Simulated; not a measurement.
# The cost of calculations on C5H6F4

C5H6F4 (SMILES FC1CCC1C(F)(F)F) has 15 atoms, and is taken here as neutral and with spin multiplicity 1. A run at the CCSD(T)/def2-SVP level (156 basis functions) took 3.3 min, on 2 threads of an Intel Xeon at 2.5 GHz (Skylake/Cascade Lake). Every run below took under five minutes.

Neighbour distances: C–F 1.34 to 1.37 Å, C–C 1.51 to 1.56 Å, C–H 1.10 Å. Single points, computed with an electronic-structure code. Each one ran with 2 threads of an Intel Xeon at 2.5 GHz (Skylake/Cascade Lake).
- MP2 (def2-TZVPP, 363 functions; 9 frozen orbitals): 48 s; energy −592.63610 hartree, correlation energy −1.81355 hartree
- CCSD(T) (def2-SVP, 156 functions; 9 frozen orbitals): 3.3 min; energy −591.61247 hartree, correlation energy −1.49979 hartree

No cost ratio is given, since the runs differ in settings.

Another geometry was used too. Neighbour distances: C–F 1.34 to 1.36 Å, C–C 1.52 to 1.54 Å, C–H 1.09 Å. Single point, run with an electronic-structure code. Settings: def2-SVP (156 functions); no search from other starts. r²SCAN-D4 took 8.1 s on 2 threads of an Intel Xeon at 2.5 GHz (Skylake/Cascade Lake). Result: energy −592.77436 hartree, HOMO–LUMO gap 8.63 eV.

The CCSD(T)/def2-SVP run was launched with `dft run input.yaml --threads 2 --pin off --max-ram 5220MiB --events-out events.jsonl --progress --plain --runs-dir runs`.

Times are wall-clock times, each measured once on a host shared with other jobs, which makes it rough. The times of the program are those of a development build of December 2026. Unless noted, its times include a search for a lower state from other starts. Results belong to these settings; their convergence is not shown here.
